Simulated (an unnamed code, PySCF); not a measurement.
# How long does B3LYP take for C6H6N2O?

C6H6N2O (SMILES Cc1cc(C=O)cnn1) has 15 atoms, and is taken here as neutral and with spin multiplicity 1. A TDDFT calculation at the B3LYP/def2-SVPD level (231 basis functions) took 32 s in PySCF, on 1 thread of an Arm Neoverse V2.

Neighbour distances include: C–O 1.20 Å, N–N 1.30 Å, C–N 1.31 to 1.32 Å, C–C 1.39 to 1.49 Å. Single points, computed with the unnamed code. Hardware for each run: 4 threads of an Arm Neoverse V1.

| Method | Basis | Energy (hartree) | Notes |
| --- | --- | --- | --- |
| r²SCAN-D4 | def2-SVP (156 functions) | −416.38681 | no search from other starts |
| HF | STO-3G (51 functions) | −409.16628 |  |

Neighbour distances include: C–O 1.20 Å, N–N 1.30 Å, C–N 1.31 to 1.32 Å, C–C 1.39 to 1.49 Å. TDDFT calculation with polarisability, computed with PySCF 2.14.0 (with in-house routines). Settings: def2-SVPD (231 functions); density fitting. B3LYP (8 singlets and 3 triplets) took 32 s on 1 thread of an Arm Neoverse V2. Result: lowest singlet excitation 2.51 eV, HOMO–LUMO gap 3.61 eV.

The r²SCAN-D4/def2-SVP run was launched with `dft run input.yaml --threads 4 --pin off --max-ram 7830MiB --events-out events.jsonl --progress --plain --runs-dir runs`.

Times are wall-clock times, each measured once on a shared host, where other jobs can slow it. The unnamed code was a development build of December 2026. The results hold for the settings shown, and need not be converged.
